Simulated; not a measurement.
# Timings for K2Na: PBE, CCSD(T) and more

K2Na has 3 atoms, and is taken here with a charge of +1 and with spin multiplicity 1. A run at the CCSD(T)/def2-TZVPP level (98 basis functions) took 2.2 s, on 4 threads of an Arm Neoverse V1, building on an earlier run.

Neighbour distances: K–K 4.08 Å, K–Na 3.87 to 4.36 Å. Single points, run with an electronic-structure code. Each one ran with 4 threads of an Arm Neoverse V1.
- PBE (def2-TZVP, 98 functions; no search from other starts; started from an earlier run): 1.2 s; energy −1361.44356 hartree, HOMO–LUMO gap 1.24 eV
- r²SCAN (def2-TZVP, 98 functions; no search from other starts; started from an earlier run): 2.5 s; energy −1361.88396 hartree, HOMO–LUMO gap 1.41 eV
- PBE0 (def2-TZVP, 98 functions): 1.2 s; energy −1361.55344 hartree, HOMO–LUMO gap 2.17 eV
- CCSD(T) (def2-TZVPP, 98 functions; 11 frozen orbitals; no search from other starts; started from an earlier run): 2.2 s; energy −1360.57752 hartree, correlation energy −0.53683 hartree

No ratio to PBE/def2-TZVP is drawn for r²SCAN/def2-TZVP, PBE0/def2-TZVP or CCSD(T)/def2-TZVPP, because of different settings or a start from an earlier run.

The CCSD(T)/def2-TZVPP run was launched with `dft run in.yaml --threads 4 --pin off --events-out ev --progress --plain --max-ram 3916MiB`.

Each time is the wall time of a single run on a shared host, where other jobs can slow it. The program was a development build of December 2026, and later builds may differ in speed. Unless noted, its times include a search for a lower state from other starts. Results belong to these settings; their convergence is not shown here.
